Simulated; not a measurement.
# What r²SCAN and CCSD(T) cost for C2F2Ge

C2F2Ge (SMILES F[C]1=[Ge]=[C]1F) has 5 atoms, and is taken here as neutral and with spin multiplicity 1. A run at the CCSD(T)/def2-SVP level (88 basis functions) needed 5.7 s, on 1 thread of an Arm Neoverse V1.

Neighbour distances: Ge–C 1.95 Å, C–F 1.32 Å, C–C 1.34 Å. Single points, computed with an electronic-structure code. Each one ran with 1 thread of an Arm Neoverse V1.

| Method | Basis | Energy (hartree) | Correlation energy (hartree) | Wall time | Notes |
| --- | --- | --- | --- | --- | --- |
| MP2 | def2-TZVPP (172 functions) | −2351.01341 | −1.01790 | 5.7 s | 13 frozen orbitals |
| CCSD(T) | def2-SVP (88 functions) | −2350.24600 | −0.85617 | 5.7 s | 13 frozen orbitals |

No ratio is drawn from the two times, since the runs differ in settings.

Another geometry was used too. Neighbour distances: Ge–C 1.94 Å, C–F 1.34 Å, C–C 1.34 Å. Single point, computed with an electronic-structure code. Settings: def2-SVP (88 functions); no search from other starts. r²SCAN-D4 took 2.5 s on 1 thread of an Arm Neoverse V1. Result: energy −2352.20130 hartree.

The CCSD(T)/def2-SVP run was launched with `dft run input.yaml --threads 1 --pin off --max-ram 2610MiB --events-out events.jsonl --progress --plain --runs-dir runs`.

Times are wall-clock times, each measured once on a shared host, where other jobs can slow it. The program was a development build of December 2026, and later builds may differ in speed. Unless noted, its times include a search for a lower state from other starts. The results hold for the settings shown, and need not be converged.
